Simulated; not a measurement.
# The cost of calculations on C2H3Ca

C2H3Ca has 6 atoms, and is taken here as neutral and with spin multiplicity 2. A run at the r²SCAN-D4/def2-SVP level (67 basis functions) took 7.5 s, on 1 thread of an Intel Xeon at 2.5 GHz (Skylake/Cascade Lake). Every run below took under ten seconds.

Neighbour distances: Ca–C 2.31 to 3.05 Å, C–C 1.30 Å, Ca–H 1.81 Å, C–H 1.09 to 1.11 Å. Single points, run with an electronic-structure code. Settings: unrestricted. Each run used 1 thread of an Intel Xeon at 2.5 GHz (Skylake/Cascade Lake).
- r²SCAN-D4 (def2-SVP, 67 functions; no search from other starts): 7.5 s; energy −755.22917 hartree
- HF (STO-3G, 26 functions): 1.7 s; energy −746.30149 hartree

No ratio is drawn from the two times, since the runs differ in settings. ⟨S²⟩ of the unrestricted determinant reaches 1.08, against 0.75 for a pure spin state.

The r²SCAN-D4/def2-SVP run was launched with `dft run input.yaml --threads 1 --pin off --max-ram 2610MiB --events-out events.jsonl --progress --plain --runs-dir runs`.

Times are wall-clock times, each measured once on a host shared with other jobs, which makes it rough. The program was a development build of December 2026, and later builds may differ in speed. Unless noted, its times include a search for a lower state from other starts. The results hold for the settings shown, and need not be converged.
